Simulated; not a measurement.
# What BLYP and CCSD(T) cost for C10H17GeN

C10H17GeN (SMILES CC(C)(C)[N]([GeH3])c1ccccc1) has 29 atoms, and is taken here as neutral and with spin multiplicity 1. A run at the CCSD(T)/def2-TZVPP level (627 basis functions) took 1.7 min, on one NVIDIA H100 GPU and 11 threads of an AMD EPYC 7R13 (Zen 3). Every run below took under five minutes.

Neighbour distances include: Ge–N 1.85 Å, C–N 1.42 to 1.48 Å, C–C 1.39 to 1.53 Å, Ge–H 1.53 to 1.55 Å. Single points, run with an electronic-structure code. Each run used one NVIDIA H100 GPU and 11 threads of an AMD EPYC 7R13 (Zen 3).

| Method | Basis | Energy (hartree) | Correlation energy (hartree) | HOMO–LUMO gap (eV) | Dipole (D) | Wall time | Notes |
| --- | --- | --- | --- | --- | --- | --- | --- |
| BLYP-D4 | def2-TZVPP (627 functions) | −2523.10351 | – | 3.86 | – | 5.5 s |  |
| revPBE-D4 | def2-TZVPP (627 functions) | −2523.00674 | – | 3.86 | – | 3.7 s |  |
| B97M-V | def2-TZVPP (627 functions) | −2522.84718 | – | 4.50 | – | 5.5 s |  |
| r²SCAN-D4 | def2-TZVPP (627 functions) | −2522.94655 | – | 4.27 | 0.71 | 4.6 s | also forces |
| BHLYP-D4 | def2-TZVPP (627 functions) | −2522.94805 | – | 8.26 | – | 4.2 s |  |
| HSE06-D4 | def2-TZVPP (627 functions) | −2522.40765 | – | 5.28 | – | 5.5 s |  |
| PBE0-D4 | def2-TZVPP (627 functions) | −2522.43588 | – | 6.05 | – | 3.5 s |  |
| PBE-QIDH | def2-TZVPP (627 functions) | −2522.02140 | – | – | – | 7.5 s | 20 frozen orbitals |
| MP2 | def2-QZVPP (1226 functions) | −2521.11943 | −2.51562 | – | – | 11 s | 20 frozen orbitals |
| RPA@PBE | def2-TZVPP (627 functions) | −2521.85240 | −3.44067 | – | – | 6.0 s | 20 frozen orbitals |
| CCSD(T) | def2-TZVPP (627 functions) | −2520.84946 | −2.30690 | – | – | 1.7 min | 20 frozen orbitals |

No ratio to BLYP-D4/def2-TZVPP is drawn for the higher levels, because of different settings or a GPU on a shared host.

The CCSD(T)/def2-TZVPP run was launched with `dft run in.yaml --threads 11 --pin off --events-out ev --progress --plain --max-ram 174080MiB --backend cuda --devices 0, --max-vram 75GiB`.

Times are wall-clock times, each measured once on a host shared with other jobs, which makes it rough. The program was a development build of December 2026, and later builds may differ in speed. Unless noted, its times include a search for a lower state from other starts. The results hold for the settings shown, and need not be converged.
